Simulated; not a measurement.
# The cost of calculations on NHSeOF

NHSeOF (SMILES N=[O+][Se]F) has 5 atoms, and is taken here with a charge of +1 and with spin multiplicity 1. A run at the r²SCAN-D4/def2-SVP level (79 basis functions) needed 1.2 s, on 2 threads of an Arm Neoverse V1. Every run below took under ten seconds.

Neighbour distances: Se–F 1.75 Å, Se–O 1.90 Å, N–O 1.20 Å, N–H 1.04 Å. Single points, computed with an electronic-structure code. Hardware for each run: 2 threads of an Arm Neoverse V1.

| Method | Basis | Energy (hartree) | Wall time | Notes |
| --- | --- | --- | --- | --- |
| r²SCAN-D4 | def2-SVP (79 functions) | −2630.91527 | 1.2 s | no search from other starts |
| HF | STO-3G (34 functions) | −2599.35383 | 0.17 s |  |

No ratio is drawn from the two times, since the runs differ in settings.

The r²SCAN-D4/def2-SVP run was launched with `dft run input.yaml --threads 2 --pin off --max-ram 4350MiB --events-out events.jsonl --progress --plain --runs-dir runs`.

Times are wall-clock times, each measured once on a host shared with other jobs, which makes it rough. The times of the program are those of a development build of December 2026. Unless noted, its times include a search for a lower state from other starts. Results belong to these settings; their convergence is not shown here.
